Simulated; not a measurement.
# C5H8O2: results and run times by method

C5H8O2 (SMILES C=CC1OCC1O) has 15 atoms, and is taken here as neutral and with spin multiplicity 3, which need not be its ground state. A run at the PBE0/def2-SVPD level (210 basis functions) needed 6.6 s, on 2 threads of an Intel Xeon 6975P-C (Granite Rapids). Every run below took under ten seconds.

Neighbour distances: C–O 1.38 to 1.43 Å, C–C 1.33 to 1.55 Å, O–H 0.96 Å, C–H 1.09 to 1.11 Å. Single point, computed with an electronic-structure code. Settings: def2-SVPD (210 functions); unrestricted. PBE0 took 6.6 s on 2 threads of an Intel Xeon 6975P-C (Granite Rapids). Result: energy −344.94615 hartree.

Another geometry was used too. Neighbour distances: C–O 1.39 to 1.43 Å, C–C 1.32 to 1.55 Å, O–H 0.97 Å, C–H 1.08 to 1.10 Å. Single point, run with an electronic-structure code. Settings: def2-SVP (138 functions); unrestricted; no search from other starts. r²SCAN-D4 took 3.3 s on 2 threads of an Intel Xeon 6975P-C (Granite Rapids). Result: energy −345.10974 hartree.

The PBE0/def2-SVPD run was launched with `dft run input.yaml --threads 2 --pin off --max-ram 5220MiB --events-out events.jsonl --progress --plain --runs-dir runs`.

Times are wall-clock times, each measured once on a host shared with other jobs, which makes it rough. The times of the program are those of a development build of December 2026. Unless noted, its times include a search for a lower state from other starts. The results hold for the settings shown, and need not be converged.
